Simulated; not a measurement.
# CLiS2 at 6 levels of theory: results, times and hardware

CLiS2 (SMILES S=C=S.[Li+]) has 4 atoms, and is taken here with a charge of +1 and with spin multiplicity 1. A run at the CCSD(T)/def2-TZVPPD level (161 basis functions) finished in 8.5 s, on 2 threads of an Arm Neoverse V2.

Neighbour distances: C–S 1.52 to 1.58 Å. No bond of normal length joins Li and CS2, which come within 4.59 Å. Single points, computed with an electronic-structure code. Settings: def2-TZVPPD (161 functions). Each one ran with 2 threads of an Arm Neoverse V2.

| Method | Energy (hartree) | Correlation energy (hartree) | HOMO–LUMO gap (eV) | Wall time | Notes |
| --- | --- | --- | --- | --- | --- |
| PBE-D4 | −841.41856 | – | – | 1.6 s |  |
| r²SCAN-D4 | −841.74690 | – | – | 3.4 s |  |
| B3LYP-D4 | −841.86243 | – | – | 2.5 s |  |
| PBE0-D4 | −841.47544 | – | 4.20 | 2.3 s |  |
| ωB97M-V | −841.75669 | – | – | 8.0 s |  |
| CCSD(T) | −840.77718 | −0.57805 | – | 8.5 s | 11 frozen orbitals |

With matching settings and hardware, r²SCAN-D4 took about 2.2 times as long as PBE-D4, ωB97M-V about 5.2 times and CCSD(T) about 5.5 times.

The CCSD(T) run was launched with `dft run in.yaml --threads 2 --pin off --events-out ev --progress --plain --max-ram 5222MiB`.

Times are wall-clock times, each measured once on a host shared with other jobs, which makes it rough. The times of the program are those of a development build of December 2026. Unless noted, its times include a search for a lower state from other starts. Results belong to these settings; their convergence is not shown here.
